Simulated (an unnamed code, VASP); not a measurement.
CsAsF6 at 2 levels of theory: results, times and hardware

The system is a crystal of composition CsAsF6. A relaxation of cell and atoms at the r²SCAN+rVV10 level (8 atoms, 4×4×4 k mesh) took 84 min in VASP, with 1 MPI rank on an AMD EPYC (Zen 4).

Starting cell: 8 atoms, space group Fm-3m, edges of 6.672 Å, angles of 60°, 26.25 Å³ per atom. Relaxation of cell and atoms, computed with VASP 6.6.1. Settings: plane waves to 660 eV with PAW (As, Cs_sv, F); a 4×4×4 k mesh; no spin polarisation. r²SCAN+rVV10 took 84 min with 1 MPI rank on an AMD EPYC (Zen 4). Result: relaxed volume 25.57 Å³/atom, gap 6.85 eV.

The time of r²SCAN+rVV10 includes a first relaxation with PBE, which took 8.6 min.

Starting cell: 8 atoms, space group Fm-3m, edges of 6.753 Å, angles of 60°, 27.22 Å³ per atom. Relaxation of cell and atoms, computed with the unnamed code. Settings: plane waves to 420 eV with PAW; a 4×4×4 k mesh; no spin polarisation; PBE. Result: relaxed volume 27.64 Å³/atom, gap 5.58 eV.

Each step of the r²SCAN+rVV10 run was launched with:
    mpirun -np 1 vasp_std > vasp.out

Each time is the wall time of a single run on a shared host, where other jobs can slow it. The unnamed code was a development build of December 2026. Gaps are read on the k mesh, which can miss the band edges. Results belong to these settings; their convergence is not shown here.
